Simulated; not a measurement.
# The cost of calculations on CH2AlFS

CH2AlFS (SMILES [F][AlH-]1[CH]=[S+]1) has 6 atoms, and is taken here as neutral and with spin multiplicity 1. A run at the CCSD(T)/def2-TZVP level (148 basis functions) finished in 59 s, on 1 thread of an Intel Xeon at 2.5 GHz (Skylake/Cascade Lake).

Neighbour distances include: Al–S 2.45 Å, C–S 1.66 Å, Al–F 1.67 Å, Al–C 1.95 Å. Single points, run with an electronic-structure code. Each run used 1 thread of an Intel Xeon at 2.5 GHz (Skylake/Cascade Lake).

| Method | Basis | Energy (hartree) | Correlation energy (hartree) | HOMO–LUMO gap (eV) | Dipole (D) | Wall time | Notes |
| --- | --- | --- | --- | --- | --- | --- | --- |
| PBE0 | def2-TZVPD (184 functions) | −779.50237 | – | 4.12 | 2.64 | 14 s | also forces |
| CCSD(T) | def2-TZVP (148 functions) | −778.75292 | −0.70317 | – | – | 59 s | 12 frozen orbitals |

No cost ratio is given, since the runs differ in settings.

Another geometry was used too. Neighbour distances include: Al–S 2.75 Å, C–S 1.64 Å, Al–F 1.65 Å, Al–C 1.99 Å. Single point, run with an electronic-structure code. Settings: def2-SVP (74 functions); no search from other starts. r²SCAN-D4 took 4.2 s on 1 thread of an Intel Xeon at 2.5 GHz (Skylake/Cascade Lake). Result: energy −779.37000 hartree.

The CCSD(T)/def2-TZVP run was launched with `dft run input.yaml --threads 1 --pin off --max-ram 2610MiB --events-out events.jsonl --progress --plain --runs-dir runs`.

Each time is the wall time of a single run on a shared host, where other jobs can slow it. The program was a development build of December 2026, and later builds may differ in speed. Unless noted, its times include a search for a lower state from other starts. The results hold for the settings shown, and need not be converged.
